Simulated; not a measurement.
# C2H3AgClN at 3 levels of theory: results, times and hardware

C2H3AgClN has 8 atoms, and is taken here with a charge of −1 and with spin multiplicity 2. A run at the PBE0-D4/def2-TZVPD level (224 basis functions) took 52 s, on 4 threads of an Arm Neoverse V2, building on an earlier run.

Neighbour distances: Ag–Cl 2.28 Å, Ag–C 2.02 Å, C–N 1.16 to 1.41 Å, C–H 1.10 Å. Single points, computed with an electronic-structure code. Settings: def2-TZVPD (224 functions); unrestricted; no search from other starts; core potential; started from an earlier run. Each one ran with 4 threads of an Arm Neoverse V2.
- PBE-D4: 24 s; energy −739.72672 hartree
- r²SCAN-D4: 89 s; energy −740.00055 hartree
- PBE0-D4: 52 s; energy −739.74017 hartree

No ratio to PBE-D4 is drawn for r²SCAN-D4 or PBE0-D4, because of a start from an earlier run. The highest filled level lies above zero in at least one run, where the extra charge is then held only by the finite basis.

The PBE0-D4 run was launched with `dft run in.yaml --threads 4 --pin off --events-out ev --progress --plain --max-ram 3916MiB`.

Times are wall-clock times, each measured once on a host shared with other jobs, which makes it rough. The times of the program are those of a development build of December 2026. The results hold for the settings shown, and need not be converged.
